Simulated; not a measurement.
# C4H7BO2: results and run times by method

C4H7BO2 (SMILES C=CC1COBO1) has 14 atoms, and is taken here as neutral and with spin multiplicity 1. A run at the r²SCAN-D4/def2-SVP level (133 basis functions) needed 1.6 s, on 4 threads of an Arm Neoverse V1. Every run below took under ten seconds.

Neighbour distances include: C–O 1.41 to 1.42 Å, B–O 1.35 to 1.36 Å, C–C 1.32 to 1.56 Å, C–H 1.08 to 1.10 Å. Single points, run with an electronic-structure code. Each run used 4 threads of an Arm Neoverse V1.

| Method | Basis | Energy (hartree) | Wall time | Notes |
| --- | --- | --- | --- | --- |
| r²SCAN-D4 | def2-SVP (133 functions) | −331.55607 | 1.6 s | no search from other starts |
| HF | STO-3G (42 functions) | −325.84481 | 0.16 s |  |

No cost ratio is given, since the runs differ in settings.

The r²SCAN-D4/def2-SVP run was launched with `dft run input.yaml --threads 4 --pin off --max-ram 7830MiB --events-out events.jsonl --progress --plain --runs-dir runs`.

Times are wall-clock times, each measured once on a shared host, where other jobs can slow it. The program was a development build of December 2026, and later builds may differ in speed. Unless noted, its times include a search for a lower state from other starts. The results hold for the settings shown, and need not be converged.
